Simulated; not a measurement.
The cost of calculations on ZrNH

ZrNH has 3 atoms, and is taken here with a charge of +1 and with spin multiplicity 2. A run at the CCSDT(Q)/def2-TZVPP level (101 basis functions) finished in 63 s, on one NVIDIA H100 GPU and 2 threads of an AMD EPYC 7R13 (Zen 3). Every run below took under five minutes.

Neighbour distances: Zr–N 1.93 Å, N–H 1.02 Å. Single points, computed with an electronic-structure code. Settings: core potential.

Method    Basis                       Energy (hartree)  Correlation energy (hartree)  Wall time  Hardware                                            Notes
PBE       def2-TZVPP (101 functions)  −102.05448        –                             13 s       1 × NVIDIA H100 + 2 threads, AMD EPYC 7R13 (Zen 3)  unrestricted
r²SCAN    def2-TZVPP (101 functions)  −102.09337        –                             11 s       1 × NVIDIA H100 + 2 threads, AMD EPYC 7R13 (Zen 3)  unrestricted
HF        def2-TZVPP (101 functions)  −101.30871        –                             18 s       1 thread, AMD EPYC 7R13 (Zen 3)                     unrestricted
B3LYP     def2-TZVPP (101 functions)  −102.11682        –                             6.5 s      1 × NVIDIA H100 + 2 threads, AMD EPYC 7R13 (Zen 3)  unrestricted
PBE0      def2-TZVPP (101 functions)  −102.02260        –                             6.0 s      1 × NVIDIA H100 + 2 threads, AMD EPYC 7R13 (Zen 3)  unrestricted
ωB97M-V   def2-TZVPP (101 functions)  −101.99249        –                             23 s       1 × NVIDIA H100 + 2 threads, AMD EPYC 7R13 (Zen 3)  unrestricted
B2PLYP    def2-TZVPP (101 functions)  −101.91146        –                             16 s       1 × NVIDIA H100 + 2 threads, AMD EPYC 7R13 (Zen 3)  5 frozen orbitals; unrestricted
MP2       def2-SVP (50 functions)     −101.59722        −0.39105                      2.8 s      1 thread, Arm Neoverse V2                           1 frozen orbital; restricted open-shell; also forces
RPA@PBE   def2-TZVPP (101 functions)  −101.73988        −0.48615                      8.0 s      1 × NVIDIA H100 + 2 threads, AMD EPYC 7R13 (Zen 3)  5 frozen orbitals; unrestricted
CCSD(T)   def2-TZVPP (101 functions)  −101.60637        −0.32156                      93 s       1 × NVIDIA H100 + 2 threads, AMD EPYC 7R13 (Zen 3)  5 frozen orbitals; restricted open-shell
CCSDT(Q)  def2-TZVPP (101 functions)  −101.60645        −0.32164                      63 s       1 × NVIDIA H100 + 2 threads, AMD EPYC 7R13 (Zen 3)  5 frozen orbitals; restricted open-shell

No ratio to PBE/def2-TZVPP is drawn for the higher levels, because of different hardware or settings or searches for a lower state. ⟨S²⟩ of the unrestricted determinant reaches 1.51, against 0.75 for a pure spin state.

The CCSDT(Q)/def2-TZVPP run was launched with:
    dft run in.yaml --threads 2 --pin off --events-out ev --progress --plain --max-ram 24576MiB --backend cuda --devices 0, --max-vram 18GiB

Times are wall-clock times, each measured once on a shared host, where other jobs can slow it. Other jobs may have used the GPU too. The times of the program are those of a development build of December 2026. Unless noted, its times include a search for a lower state from other starts. Results belong to these settings; their convergence is not shown here.
